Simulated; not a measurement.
# GaH2SF3: results and run times by method

GaH2SF3 has 7 atoms, and is taken here with a charge of −1 and with spin multiplicity 2. A run at the PBE0-D4/def2-TZVPD level (238 basis functions) needed 12 s, on 4 threads of an Arm Neoverse V2, building on an earlier run. Every run below took under a minute.

Neighbour distances: Ga–S 2.55 Å, Ga–F 1.76 to 1.77 Å, S–H 1.37 Å. Single points, computed with an electronic-structure code. Settings: def2-TZVPD (238 functions); unrestricted; no search from other starts; started from an earlier run. Hardware for each run: 4 threads of an Arm Neoverse V2.

| Method | Energy (hartree) | Wall time |
| --- | --- | --- |
| PBE-D4 | −2623.34969 | 6.0 s |
| r²SCAN-D4 | −2623.92801 | 26 s |
| PBE0-D4 | −2623.40803 | 12 s |

No ratio to PBE-D4 is drawn for r²SCAN-D4 or PBE0-D4, because of a start from an earlier run. The highest filled level lies above zero in at least one run, where the extra charge is then held only by the finite basis.

The PBE0-D4 run was launched with `dft run in.yaml --threads 4 --pin off --events-out ev --progress --plain --max-ram 3916MiB`.

Times are wall-clock times, each measured once on a host shared with other jobs, which makes it rough. The times of the program are those of a development build of December 2026. Results belong to these settings; their convergence is not shown here.
